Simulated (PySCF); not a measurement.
# What r²SCAN and ωB97X cost for C3N3Pb

C3N3Pb has 7 atoms, and is taken here with a charge of −1 and with spin multiplicity 1. A run at the ωB97X level (110 basis functions) finished in 6.8 s in PySCF, on 2 threads of an Arm Neoverse V1, building on an earlier run. Every run below took under ten seconds.

Neighbour distances: Pb–C 2.37 Å, C–N 1.17 Å. Single points with forces, run with PySCF 2.14.0. Settings: Pb def2-SVP with ECP60, C def2-SVP, N def2-SVP (110 functions); density fitting; started from an earlier run. Hardware for each run: 2 threads of an Arm Neoverse V1.

| Method | Energy (hartree) | HOMO–LUMO gap (eV) | Wall time |
| --- | --- | --- | --- |
| M06-L | −471.37048 | 5.29 | 8.0 s |
| r²SCAN | −471.20707 | 5.37 | 7.4 s |
| HF | −468.61993 | 11.96 | 2.5 s |
| ωB97X | −471.23371 | 10.74 | 6.8 s |

No ratio to M06-L is drawn for ωB97X, because of a start from an earlier run.

The ωB97X run was launched with `OMP_NUM_THREADS=2 python run.py`.

Each time is the wall time of a single run on a host shared with other jobs, which makes it rough. The results hold for the settings shown, and need not be converged.
